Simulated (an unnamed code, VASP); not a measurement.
# Yb at 3 levels of theory: results, times and hardware

The system is a crystal of composition Yb.

Starting cell: 1 atom, space group Fm-3m, edges of 3.879 Å, angles of 60°, 41.28 Å³ per atom. Relaxations of cell and atoms, computed with the unnamed code. Settings: a 16×16×16 k mesh; no spin polarisation.

| Method | Basis | Relaxed volume (Å³/atom) | Gap (eV) | Wall time | Hardware | Notes |
| --- | --- | --- | --- | --- | --- | --- |
| PBE | PAW, 420 eV | 35.66 | none | 4.5 s | 4 threads, Intel Xeon 6975P-C (Granite Rapids) |  |
| r²SCAN | PAW, 500 eV | 35.21 | none | 21 s | 4 threads, Arm Neoverse V1 | also fields on a grid |

No cost ratio is given, since the runs differ in hardware and settings.

Another cell: 1 atom, space group Fm-3m, edges of 3.862 Å, angles of 60°, 40.72 Å³ per atom. Single point, computed with VASP 6.6.1. Settings: plane waves to 520 eV with PAW (Yb); an 8×8×8 k mesh; no spin polarisation; HSE06. Result: no gap, pressure −0.9 GPa.

Each step of the HSE06 run was launched with `mpirun -np 1 vasp_std > vasp.out`.

Each time is the wall time of a single run on a host shared with other jobs, which makes it rough. The unnamed code was a development build of December 2026, and later builds may differ in speed. Results belong to these settings; their convergence is not shown here.
